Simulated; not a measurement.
How long does PBE0 take for BCl3F?

BCl3F has 5 atoms, and is taken here as neutral and with spin multiplicity 2. A geometry optimisation at the PBE0-D4/def2-SVP level (82 basis functions) needed 3.0 min, on 2 threads of an Arm Neoverse V2. Every run below took under five minutes.

Neighbour distances at the start: Cl–F 1.59 Å, B–Cl 1.72 Å. No bond of normal length joins BCl2 and ClF, which come within 3.05 Å. Geometry optimisation, computed with an electronic-structure code. Settings: def2-SVP (82 functions); unrestricted. PBE0-D4 took 3.0 min on 2 threads of an Arm Neoverse V2. Result: energy −1504.28116 hartree, dipole 1.43 D.

Neighbour distances at the start: Cl–F 1.61 Å, B–Cl 1.72 Å. No bond of normal length joins BCl2 and ClF, which come within 3.04 Å. Geometry optimisation, run with an electronic-structure code. Settings: def2-SVP (82 functions); unrestricted. PBE-D4 took 30 s on 2 threads of an Arm Neoverse V2. Result: energy −1504.07308 hartree, dipole 2.26 D.

The PBE0-D4 run was launched with:
    dft run input.yaml --threads 2 --pin off --max-ram 3072MiB --backend cpu --events-out ev --progress --plain --runs-dir out

Each time is the wall time of a single run on a host shared with other jobs, which makes it rough. The times of the program are those of a development build of December 2026. Unless noted, its times include a search for a lower state from other starts. The results hold for the settings shown, and need not be converged.
